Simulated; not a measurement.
# The cost of calculations on MgBHSF

MgBHSF has 5 atoms, and is taken here as neutral and with spin multiplicity 2. A run at the CCSD(T)/def2-SVP level (69 basis functions) needed 29 s, on 1 thread of an AMD EPYC (Zen 3).

Neighbour distances include: Mg–S 2.46 Å, B–S 1.71 Å, Mg–F 1.76 Å, Mg–B 2.37 Å. Single points, computed with an electronic-structure code. Settings: unrestricted. Each one ran with 1 thread of an AMD EPYC (Zen 3).

| Method | Basis | Energy (hartree) | Correlation energy (hartree) | Dipole (D) | Wall time | Notes |
| --- | --- | --- | --- | --- | --- | --- |
| PBE0 | def2-TZVPD (167 functions) | −723.33010 | – | 2.11 | 26 s | also forces |
| MP2 | def2-TZVPP (150 functions) | −722.70209 | −0.70768 | – | 14 s | 8 frozen orbitals |
| CCSD(T) | def2-SVP (69 functions) | −722.09481 | −0.46281 | – | 29 s | 8 frozen orbitals |

No ratio to PBE0/def2-TZVPD is drawn for MP2/def2-TZVPP or CCSD(T)/def2-SVP, since the runs differ in settings.

Another geometry was used too. Neighbour distances include: Mg–S 2.94 Å, B–S 1.65 Å, Mg–F 1.70 Å, Mg–B 2.13 Å. Single point, computed with an electronic-structure code. Settings: def2-SVP (69 functions); unrestricted; no search from other starts. r²SCAN-D4 took 8.4 s on 1 thread of an AMD EPYC (Zen 3). Result: energy −723.21919 hartree.

The CCSD(T)/def2-SVP run was launched with `dft run input.yaml --threads 1 --pin off --max-ram 2610MiB --events-out events.jsonl --progress --plain --runs-dir runs`.

Each time is the wall time of a single run on a host shared with other jobs, which makes it rough. The times of the program are those of a development build of December 2026. Unless noted, its times include a search for a lower state from other starts. The results hold for the settings shown, and need not be converged.
